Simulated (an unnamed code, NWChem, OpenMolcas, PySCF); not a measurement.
The cost of calculations on C3H4O

C3H4O (SMILES O=C1CC1) has 8 atoms, and is taken here as neutral and with spin multiplicity 1. A run at the CCSD(T)/def2-TZVPP level (180 basis functions) took 21 s in the unnamed code, on 4 threads of an Arm Neoverse V2.

Neighbour distances: C–O 1.19 Å, C–C 1.46 to 1.56 Å, C–H 1.09 Å. Single points, run with the unnamed code. Hardware for each run: 4 threads of an Arm Neoverse V2.

Method     Basis                       Energy (hartree)  Correlation energy (hartree)  HOMO–LUMO gap (eV)  Dipole (D)  Wall time  Notes
BLYP-D4    def2-TZVPP (180 functions)  −191.90787        –                             3.46                –           0.90 s
revPBE-D4  def2-TZVPP (180 functions)  −191.92498        –                             3.44                –           0.90 s
B97M-V     def2-TZVPP (180 functions)  −191.94182        –                             4.18                –           3.4 s
r²SCAN-D4  def2-TZVPP (180 functions)  −191.85254        –                             3.94                2.89        2.0 s      also forces
HSE06-D4   def2-TZVPP (180 functions)  −191.73111        –                             5.24                –           1.4 s
LC-ωPBE    def2-TZVPP (180 functions)  −191.83629        –                             11.22               –           1.1 s
PBE0-D4    def2-TZVPP (180 functions)  −191.74162        –                             6.04                –           1.1 s
B2PLYP     def2-TZVPP (180 functions)  −191.80326        –                             –                   –           2.0 s      4 frozen orbitals
MP2        def2-QZVPP (348 functions)  −191.57317        −0.76194                      –                   –           7.5 s      4 frozen orbitals
RPA@PBE    def2-TZVPP (180 functions)  −191.89504        −1.13391                      –                   –           2.0 s      4 frozen orbitals
CCSD(T)    def2-TZVPP (180 functions)  −191.56868        −0.76591                      –                   –           21 s       4 frozen orbitals

On like hardware and at like settings, B2PLYP/def2-TZVPP took about 0.59 times as long as B97M-V/def2-TZVPP, RPA@PBE/def2-TZVPP about 0.60 times and CCSD(T)/def2-TZVPP about 6.2 times. A ratio under one can come from fewer iterations or a quieter host. No ratio to B97M-V/def2-TZVPP is drawn for MP2/def2-QZVPP, since the runs differ in settings.

Neighbour distances: C–O 1.19 Å, C–C 1.46 to 1.56 Å, C–H 1.09 Å. Single points, computed with PySCF 2.14.0. Each run used 1 thread of an Arm Neoverse V2.

Method   Basis                      Energy (hartree)  Correlation energy (hartree)  HOMO–LUMO gap (eV)  Dipole (D)  Notes
PBE      6-311+G** (112 functions)  −191.70833        –                             3.41                2.88
r²SCAN   6-311+G** (112 functions)  −191.82888        –                             3.92                2.98
B3LYP    6-311+G** (112 functions)  −191.94036        –                             5.53                3.04
B2PLYP   6-311+G** (112 functions)  −191.75122        –                             –                   –           4 frozen orbitals
MP2      cc-pVDZ (76 functions)     −191.32065        −0.57983                      –                   –           4 frozen orbitals
CCSD(T)  6-311+G** (112 functions)  −191.44690        −0.66984                      –                   –           4 frozen orbitals

The geometry is the same as just above. Single points, run with OpenMolcas 26.06. Settings: 6-311+G** (112 functions). Each run used 1 thread of an Arm Neoverse V2.

Method   Energy (hartree)  Correlation energy (hartree)  HOMO–LUMO gap (eV)  Dipole (D)  Notes
PBE      −191.70833        –                             3.41                2.88        also forces
r²SCAN   −191.82886        –                             3.92                2.98        also forces
HF       −190.77706        –                             12.45               3.45        also forces
B3LYP    −191.94036        –                             5.53                3.04        also forces
B2PLYP   −191.75122        –                             –                   –           4 frozen orbitals
MP2      −191.39614        −0.61908                      –                   –           4 frozen orbitals
CCSD(T)  −191.44690        −0.66984                      –                   –           4 frozen orbitals; Cholesky decomposition

The geometry is the same as just above. Single points, run with NWChem 7.3.0. Settings: 6-311+G** (112 functions). Each one ran with 1 thread of an Intel Xeon 6975P-C (Granite Rapids).

Method   Energy (hartree)  Correlation energy (hartree)  HOMO–LUMO gap (eV)  Dipole (D)  Notes
PBE      −191.70833        –                             3.41                2.88        also forces
r²SCAN   −191.82891        –                             3.92                2.98        also forces
HF       −190.77706        –                             12.45               3.45        also forces
PBE0     −191.71561        –                             –                   3.04        also forces
MP2      −191.39614        −0.61908                      –                   –           4 frozen orbitals; also forces
CCSD(T)  −191.44690        −0.66984                      –                   –           4 frozen orbitals

MP2 gives 92 % of the correlation energy of CCSD(T).

The CCSD(T)/def2-TZVPP run was launched with:
    dft run in.yaml --threads 4 --pin off --events-out ev --progress --plain --max-ram 10444MiB

Times are wall-clock times, each measured once on a host shared with other jobs, which makes it rough. The unnamed code was a development build of December 2026, and later builds may differ in speed. Unless noted, its times include a search for a lower state from other starts. Results belong to these settings; their convergence is not shown here.
